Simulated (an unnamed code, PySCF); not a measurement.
# C5H13N at 5 levels of theory: results, times and hardware

C5H13N (SMILES CCCNCC) has 19 atoms, and is taken here as neutral and with spin multiplicity 1. A run at the CCSD(T)/def2-SVP level (149 basis functions) took 32 s in the unnamed code, on 4 threads of an Arm Neoverse V1.

Neighbour distances: C–N 1.45 Å, C–C 1.52 to 1.53 Å, N–H 1.02 Å, C–H 1.09 to 1.11 Å. NMR calculations, computed with PySCF 2.14.0 (with in-house routines). Settings: density fitting. Each run used 1 thread of an Arm Neoverse N1.
- BP86 (6-31G, 80 functions): mean C shielding 163.9 ppm, mean H shielding 31.16 ppm, HOMO–LUMO gap 6.16 eV
- PBE0 (pcSseg-1, 167 functions; also field gradients and fields on a grid): mean C shielding 153.5 ppm, mean H shielding 30.14 ppm, HOMO–LUMO gap 7.83 eV

Another geometry was used too. Neighbour distances: C–N 1.45 Å, C–C 1.52 to 1.53 Å, N–H 1.02 Å, C–H 1.10 to 1.12 Å. Single points, computed with the unnamed code. Each run used 4 threads of an Arm Neoverse V1.
- MP2 (def2-TZVPP, 368 functions; 6 frozen orbitals): 8.7 s; energy −252.54426 hartree, correlation energy −1.09872 hartree
- CCSD(T) (def2-SVP, 149 functions; 6 frozen orbitals): 32 s; energy −252.17842 hartree, correlation energy −1.00681 hartree

No cost ratio is given, since the runs differ in settings.

Another geometry was used too. Neighbour distances: C–N 1.45 Å, C–C 1.52 to 1.53 Å, N–H 1.02 Å, C–H 1.09 to 1.10 Å. Single point, computed with the unnamed code. Settings: def2-SVP (149 functions); no search from other starts. r²SCAN-D4 took 1.9 s on 4 threads of an Arm Neoverse V1. Result: energy −252.75684 hartree.

The CCSD(T)/def2-SVP run was launched with `dft run input.yaml --threads 4 --pin off --max-ram 7830MiB --events-out events.jsonl --progress --plain --runs-dir runs`.

Each time is the wall time of a single run on a host shared with other jobs, which makes it rough. The unnamed code was a development build of December 2026, and later builds may differ in speed. Unless noted, its times include a search for a lower state from other starts. Results belong to these settings; their convergence is not shown here.
